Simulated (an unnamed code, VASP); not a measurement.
# In3GaN4 at 3 levels of theory: results, times and hardware

The system is a crystal of composition In3GaN4. A run at the HSE06 level (8 atoms, 4×4×2 k mesh) finished in 31 s in the unnamed code, on 4 threads of an AMD EPYC 9R45 (Zen 5).

Cell: 8 atoms, space group P-4m2, edges of 3.435, 3.435 and 9.802 Å, angles of 90°, 14.45 Å³ per atom. Single points with forces, stress and bands on a path, computed with the unnamed code. Settings: no spin polarisation. Hardware for each run: 4 threads of an AMD EPYC 9R45 (Zen 5).
- PBE (plane waves to 420 eV with PAW; 8×8×4 mesh): 3.8 s; no gap, pressure 4.4 GPa, largest force 0.024 eV/Å
- r²SCAN (plane waves to 500 eV with PAW; 8×8×4 mesh): 5.5 s; gap 0.19 eV, pressure 0.0 GPa, largest force 0.004 eV/Å
- HSE06 (plane waves to 420 eV with PAW; 4×4×2 mesh; also fields on a grid): 31 s; gap 0.88 eV, pressure −1.1 GPa, largest force 0.133 eV/Å

No ratio to PBE is drawn for r²SCAN or HSE06, since the runs differ in settings.

Starting cell: 8 atoms, space group P-4m2, edges of 3.471, 3.471 and 9.904 Å, angles of 90°, 14.91 Å³ per atom. Relaxation of cell and atoms, computed with VASP 6.6.1. Settings: plane waves to 660 eV with PAW (Ga_d, In_d, N); a 6×6×2 k mesh; no spin polarisation; r²SCAN. Result: relaxed volume 14.51 Å³/atom, gap 0.19 eV.

The HSE06 run was launched with `dft run input.yaml --threads 4 --pin off --max-ram 6451MiB --backend cpu --events-out ev --progress --plain --runs-dir out`.

Times are wall-clock times, each measured once on a host shared with other jobs, which makes it rough. The times of the unnamed code are those of a development build of December 2026. Gaps are read on the k mesh, which can miss the band edges. Results belong to these settings; their convergence is not shown here.
